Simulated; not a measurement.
# Timings for CI: PBE, CCSD(T) and more

CI (SMILES [C+]I) has 2 atoms, and is taken here with a charge of +1 and with spin multiplicity 1. A geometry optimisation at the CCSD(T)/def2-TZVPP level (81 basis functions) needed 18 s, on 2 threads of an AMD EPYC 9R45 (Zen 5).

Neighbour distances at the start: C–I 1.90 Å. Geometry optimisations, computed with an electronic-structure code. Settings: def2-TZVPP (81 functions); core potential.
- PBE-D4: 4.0 s on 2 threads of an Arm Neoverse N1; energy −335.28487 hartree
- r²SCAN-D4: 8.1 s on 2 threads of an Arm Neoverse N1; energy −335.42681 hartree
- B3LYP-D4: 5.2 s on 2 threads of an Arm Neoverse N1; energy −335.43209 hartree
- B2PLYP (5 frozen orbitals): 15 s on 2 threads of an Arm Neoverse N1; energy −335.14344 hartree
- MP2 (5 frozen orbitals): 6.4 s on 1 thread of an Intel Xeon Platinum 8488C (Sapphire Rapids); energy −334.69008 hartree, correlation energy −0.62210 hartree
- CCSD(T) (5 frozen orbitals): 18 s on 2 threads of an AMD EPYC 9R45 (Zen 5); energy −334.69503 hartree, correlation energy −0.62723 hartree

No ratio to PBE-D4 is drawn for the higher levels, because of different hardware or settings or possibly different numbers of steps.

The CCSD(T) run was launched with `dft run input.yaml --threads 2 --pin off --max-ram 5120MiB --backend cpu --events-out ev --progress --plain --runs-dir out`.

Times are wall-clock times, each measured once on a host shared with other jobs, which makes it rough. The program was a development build of December 2026, and later builds may differ in speed. Unless noted, its times include a search for a lower state from other starts. Results belong to these settings; their convergence is not shown here.
